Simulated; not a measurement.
Timings for CH3AuBCl: PBE0 and CCSD(T)

CH3AuBCl (SMILES C[B](Cl)[Au]) has 7 atoms, and is taken here as neutral and with spin multiplicity 1. A run at the CCSD(T)/def2-TZVP level (157 basis functions) needed 56 s, on 2 threads of an Intel Xeon at 2.7 GHz. Every run below took under a minute.

Neighbour distances: Au–B 2.01 Å, B–Cl 1.76 Å, B–C 1.56 Å, C–H 1.10 Å. Single points, run with an electronic-structure code. Settings: core potential. Each one ran with 2 threads of an Intel Xeon at 2.7 GHz.

Method   Basis                       Energy (hartree)  Correlation energy (hartree)  HOMO–LUMO gap (eV)  Dipole (D)  Wall time  Notes
PBE0     def2-TZVPD (190 functions)  −660.55401        –                             5.21                1.31        5.4 s      also forces
CCSD(T)  def2-TZVP (157 functions)   −659.60650        −0.93919                      –                   –           56 s       7 frozen orbitals

No ratio is drawn from the two times, since the runs differ in settings.

The CCSD(T)/def2-TZVP run was launched with:
    dft run input.yaml --threads 2 --pin off --max-ram 4350MiB --events-out events.jsonl --progress --plain --runs-dir runs

Each time is the wall time of a single run on a host shared with other jobs, which makes it rough. The program was a development build of December 2026, and later builds may differ in speed. Unless noted, its times include a search for a lower state from other starts. Results belong to these settings; their convergence is not shown here.
